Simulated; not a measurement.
# How long does CCSD(T) take for Zn3?

Zn3 has 3 atoms, and is taken here with a charge of +1 and with spin multiplicity 2. A run at the CCSD(T)/def2-TZVP level (144 basis functions) needed 13 s, on 4 threads of an Arm Neoverse V2, building on an earlier run.

Neighbour distances: Zn–Zn 2.66 Å. Single points, computed with an electronic-structure code. Settings: unrestricted; no search from other starts. Each one ran with 4 threads of an Arm Neoverse V2.

| Method | Basis | Energy (hartree) | Correlation energy (hartree) | Wall time | Notes |
| --- | --- | --- | --- | --- | --- |
| LDA | def2-TZVP (144 functions) | −5329.26092 | – | 1.0 s | started from an earlier run |
| PBE | def2-TZVP (144 functions) | −5337.15107 | – | 1.9 s | started from an earlier run |
| r²SCAN | def2-TZVP (144 functions) | −5337.89087 | – | 4.8 s | started from an earlier run |
| HF | STO-3G (54 functions) | −5272.20782 | – | 21 s |  |
| B3LYP | def2-TZVP (144 functions) | −5338.10614 | – | 3.2 s | started from an earlier run |
| HSE06 | def2-TZVP (144 functions) | −5337.19533 | – | 3.3 s | started from an earlier run |
| r²SCANh | def2-TZVP (144 functions) | −5337.84470 | – | 6.5 s | started from an earlier run |
| RPA@PBE | def2-TZVP (144 functions) | −5334.60386 | −1.50079 | 3.1 s | 27 frozen orbitals; started from an earlier run |
| CCSD(T) | def2-TZVP (144 functions) | −5334.32652 | −1.12010 | 13 s | 27 frozen orbitals; started from an earlier run |

No ratio to PBE/def2-TZVP is drawn for the higher levels, because of different settings or a start from an earlier run. ⟨S²⟩ of the unrestricted determinant reaches 4.74, against 0.75 for a pure spin state.

The CCSD(T)/def2-TZVP run was launched with `dft run in.yaml --threads 4 --pin off --events-out ev --progress --plain --max-ram 3916MiB`.

Each time is the wall time of a single run on a shared host, where other jobs can slow it. The program was a development build of December 2026, and later builds may differ in speed. The results hold for the settings shown, and need not be converged.
